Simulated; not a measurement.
# Timings for Tb2In: PBE and r²SCAN

The system is a crystal of composition Tb2In. A run at the r²SCAN+U level (12 atoms, 4×4×4 k mesh) finished in 6.5 min, on 2 threads of an Intel Xeon 6975P-C (Granite Rapids), building on an earlier run.

Starting cell: 6 atoms, space group P6_3/mmc, edges of 5.396, 5.396 and 6.741 Å, angles of 90°, 90° and 120°, 28.33 Å³ per atom. Relaxation of cell and atoms, run with an electronic-structure code. Settings: plane waves to 690 eV with PAW (another set); a 12×12×6 k mesh; no spin polarisation. PBE took 5.5 min on 1 thread of an Intel Xeon Platinum 8175M (Skylake). Result: relaxed volume 28.50 Å³/atom, no gap.

Another cell: 12 atoms, space group P6_3/mmc, edges of 5.305, 8.500 and 8.500 Å, angles of 65.4°, 71.8° and 71.8°, 26.98 Å³ per atom. Single point with forces, stress, DOS, Bader charges, populations and fields on a grid, computed with an electronic-structure code. Settings: plane waves to 500 eV with PAW; a 4×4×4 k mesh; spin-polarised; started from an earlier run. r²SCAN+U (U = 4.17 eV on Tb) took 6.5 min on 2 threads of an Intel Xeon 6975P-C (Granite Rapids). Result: no gap, pressure 3.4 GPa.

The r²SCAN+U run was launched with `dft run input.yaml --threads 2 --pin off --max-ram 5120MiB --backend cpu --events-out ev --progress --plain --runs-dir out`.

Each time is the wall time of a single run on a host shared with other jobs, which makes it rough. The program was a development build of December 2026, and later builds may differ in speed. Some runs may not have reached the lowest state. The results hold for the settings shown, and need not be converged.
